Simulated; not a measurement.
# SrHf31HO64 at 2 levels of theory: results, times and hardware

The system is a supercell of composition SrHf31HO64 with a charge of +1 per cell. A run at the r²SCAN level (97 atoms, 1×1×1 k mesh) finished in 8.2 s, on one NVIDIA H100 GPU and 4 threads of an AMD EPYC 7R13 (Zen 3).

Cell: 97 atoms, edges of 10.323, 10.425 and 10.705 Å, angles of 90°, 99.7° and 90°, 11.71 Å³ per atom. Single points with forces, run with an electronic-structure code. Settings: a 1×1×1 k mesh; spin-polarised; total moment held. Hardware for each run: one NVIDIA H100 GPU and 4 threads of an AMD EPYC 7R13 (Zen 3).

| Method | Basis | Gap (eV) | Largest force (eV/Å) | Net moment (μB) | Wall time | Notes |
| --- | --- | --- | --- | --- | --- | --- |
| PBE | PAW (an earlier set), 420 eV | 0.10 | 0.024 | 2.00 | 6.9 s | started from an earlier run |
| r²SCAN | PAW (an earlier set), 500 eV | 0.12 | 0.427 | 2.00 | 8.2 s |  |

No cost ratio is given, since the runs differ in settings.

Each time is the wall time of a single run on a shared host, where other jobs can slow it. Other jobs may have used the GPU too. The program was a development build of December 2026, and later builds may differ in speed. With spin, its times can include a search for a lower state. Gaps lie between the cell's highest filled and lowest empty level on the k mesh. The results hold for the settings shown, and need not be converged.
